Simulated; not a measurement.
# Timings for CH10AlBSi2: HF and r²SCAN

CH10AlBSi2 has 15 atoms, and is taken here as neutral and with spin multiplicity 1. A run at the r²SCAN-D4/def2-SVP level (132 basis functions) took 3.9 s, on 2 threads of an Arm Neoverse V2.

Neighbour distances include: Si–C 1.93 Å, Al–C 1.98 Å, B–Si 1.95 to 2.01 Å, Si–H 1.48 to 1.49 Å. Single points, run with an electronic-structure code. Hardware for each run: 2 threads of an Arm Neoverse V2.
- r²SCAN-D4 (def2-SVP, 132 functions; no search from other starts): 3.9 s; energy −889.88888 hartree
- HF (STO-3G, 47 functions): 0.26 s; energy −877.75920 hartree

No ratio is drawn from the two times, since the runs differ in settings.

The r²SCAN-D4/def2-SVP run was launched with `dft run input.yaml --threads 2 --pin off --max-ram 4350MiB --events-out events.jsonl --progress --plain --runs-dir runs`.

Times are wall-clock times, each measured once on a shared host, where other jobs can slow it. The program was a development build of December 2026, and later builds may differ in speed. Unless noted, its times include a search for a lower state from other starts. Results belong to these settings; their convergence is not shown here.
